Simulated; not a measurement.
# CuN3H9F at 3 levels of theory: results, times and hardware

CuN3H9F has 14 atoms, and is taken here with a charge of +2 and with spin multiplicity 3, which need not be its ground state. A run at the CCSD(T)/def2-SVP level (132 basis functions) took 1.9 min, on 4 threads of an Arm Neoverse V1, building on an earlier run. Every run below took under five minutes.

Neighbour distances: Cu–F 1.86 Å, Cu–N 2.05 to 2.06 Å, N–H 1.03 to 1.04 Å. Single points, computed with an electronic-structure code. Settings: unrestricted; no search from other starts. Each run used 4 threads of an Arm Neoverse V1.
- PBE-D4 (def2-TZVP, 223 functions; started from an earlier run): 8.5 s; energy −1908.95060 hartree
- PBE0-D4 (def2-TZVP, 223 functions): 28 s; energy −1908.93695 hartree
- CCSD(T) (def2-SVP, 132 functions; 13 frozen orbitals; started from an earlier run): 1.9 min; energy −1906.95730 hartree, correlation energy −1.00676 hartree

No ratio to PBE-D4/def2-TZVP is drawn for PBE0-D4/def2-TZVP or CCSD(T)/def2-SVP, since the runs differ in settings.

The CCSD(T)/def2-SVP run was launched with `dft run in.yaml --threads 4 --pin off --events-out ev --progress --plain --max-ram 4787MiB`.

Times are wall-clock times, each measured once on a host shared with other jobs, which makes it rough. The times of the program are those of a development build of December 2026. The results hold for the settings shown, and need not be converged.
